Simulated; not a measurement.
# HfN2: results and run times by method

HfN2 has 3 atoms, and is taken here with a charge of +1 and with spin multiplicity 2. A run at the CCSDT(Q)/def2-SVP level (60 basis functions) needed 39 s, on one NVIDIA H100 GPU and 2 threads of an AMD EPYC 7R13 (Zen 3). Every run below took under five minutes.

Neighbour distances: Hf–N 2.20 Å, N–N 1.14 Å. Single points, run with an electronic-structure code. Settings: core potential.

| Method | Basis | Energy (hartree) | Correlation energy (hartree) | Wall time | Hardware | Notes |
| --- | --- | --- | --- | --- | --- | --- |
| BLYP | def2-SVP (60 functions) | −157.02898 | – | 26 s | 1 thread, AMD EPYC 7R13 (Zen 3) | unrestricted |
| PBE | def2-SVP (60 functions) | −156.95835 | – | 25 s | 1 thread, AMD EPYC 7R13 (Zen 3) | unrestricted |
| r²SCAN | def2-SVP (60 functions) | −157.01806 | – | 83 s | 1 thread, AMD EPYC 7R13 (Zen 3) | unrestricted |
| HF | def2-SVP (60 functions) | −155.96683 | – | 8.5 s | 1 thread, AMD EPYC 7R13 (Zen 3) | unrestricted |
| B3LYP | def2-SVP (60 functions) | −157.06891 | – | 37 s | 1 thread, AMD EPYC 7R13 (Zen 3) | unrestricted |
| PBE0 | def2-SVP (60 functions) | −156.91579 | – | 15 s | 1 thread, AMD EPYC 7R13 (Zen 3) | unrestricted |
| ωB97M-V | def2-SVP (60 functions) | −156.94915 | – | 69 s | 1 thread, AMD EPYC 7R13 (Zen 3) | unrestricted |
| B2PLYP | def2-SVP (60 functions) | −156.78418 | – | 24 s | 1 thread, AMD EPYC 7R13 (Zen 3) | 6 frozen orbitals; unrestricted |
| RPA@PBE | def2-SVP (60 functions) | −156.48622 | −0.55128 | 22 s | 1 thread, AMD EPYC 7R13 (Zen 3) | 6 frozen orbitals; unrestricted |
| CCSD(T) | def2-SVP (60 functions) | −156.33329 | −0.39462 | 57 s | 1 thread, AMD EPYC 7R13 (Zen 3) | 6 frozen orbitals; restricted open-shell |
| CCSD(T) | def2-TZVPP (118 functions) | −156.55991 | −0.47068 | 76 s | 1 × NVIDIA H100 + 2 threads, AMD EPYC 7R13 (Zen 3) | 6 frozen orbitals; restricted open-shell; also forces |
| CCSDT(Q) | def2-SVP (60 functions) | −156.33673 | −0.39806 | 39 s | 1 × NVIDIA H100 + 2 threads, AMD EPYC 7R13 (Zen 3) | 6 frozen orbitals; restricted open-shell |

No ratio to PBE/def2-SVP is drawn for the higher levels, because of different hardware or settings or searches for a lower state. ⟨S²⟩ of the unrestricted determinant reaches 1.77, against 0.75 for a pure spin state. CCSDT(Q)/def2-SVP lies 3.44 millihartree below CCSD(T)/def2-SVP. The T1 diagnostic reaches 0.057, so coupled cluster is less dependable here than usual.

The CCSDT(Q)/def2-SVP run was launched with `dft run in.yaml --threads 2 --pin off --events-out ev --progress --plain --max-ram 16896MiB --backend cuda --devices 0, --max-vram 18GiB`.

Each time is the wall time of a single run on a shared host, where other jobs can slow it. Other jobs may have used the GPU too. The program was a development build of December 2026, and later builds may differ in speed. Unless noted, its times include a search for a lower state from other starts. Results belong to these settings; their convergence is not shown here.
